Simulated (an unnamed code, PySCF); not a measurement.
# What r²SCAN and CCSD(T) cost for C3H8O3SSi

C3H8O3SSi (SMILES O[SiH](O)OC1CCS1) has 16 atoms, and is taken here as neutral and with spin multiplicity 1. A run at the CCSD(T)/def2-SVP level (160 basis functions) finished in 77 s in the unnamed code, on 2 threads of an Intel Xeon at 2.7 GHz.

Neighbour distances include: C–S 1.84 to 1.89 Å, Si–O 1.65 to 1.68 Å, C–O 1.36 Å, C–C 1.53 Å. Single points, run with the unnamed code. Hardware for each run: 2 threads of an Intel Xeon at 2.7 GHz.
- MP2 (def2-TZVPP, 382 functions; 16 frozen orbitals): 26 s; energy −1031.12809 hartree, correlation energy −1.51496 hartree
- CCSD(T) (def2-SVP, 160 functions; 16 frozen orbitals): 77 s; energy −1030.23445 hartree, correlation energy −1.29241 hartree

No cost ratio is given, since the runs differ in settings.

Another geometry was used too. Neighbour distances include: Si–O 1.62 to 1.63 Å, C–S 1.83 to 1.85 Å, C–O 1.36 Å, C–C 1.53 Å. NMR calculation, computed with PySCF 2.14.0 (with in-house routines). Settings: pcSseg-1 (190 functions); density fitting; continuum solvent, cyclohexane; CAM-B3LYP. Result: mean C shielding 137.5 ppm, mean H shielding 28.15 ppm, HOMO–LUMO gap 9.28 eV.

Another geometry was used too. Neighbour distances include: C–S 1.83 to 1.86 Å, Si–O 1.61 to 1.64 Å, C–O 1.35 Å, C–C 1.53 Å. Single point, computed with the unnamed code. Settings: def2-SVP (160 functions); no search from other starts. r²SCAN-D4 took 3.3 s on 2 threads of an Intel Xeon at 2.7 GHz. Result: energy −1031.88787 hartree.

The CCSD(T)/def2-SVP run was launched with `dft run input.yaml --threads 2 --pin off --max-ram 5220MiB --events-out events.jsonl --progress --plain --runs-dir runs`.

Times are wall-clock times, each measured once on a host shared with other jobs, which makes it rough. The times of the unnamed code are those of a development build of December 2026. Unless noted, its times include a search for a lower state from other starts. The results hold for the settings shown, and need not be converged.
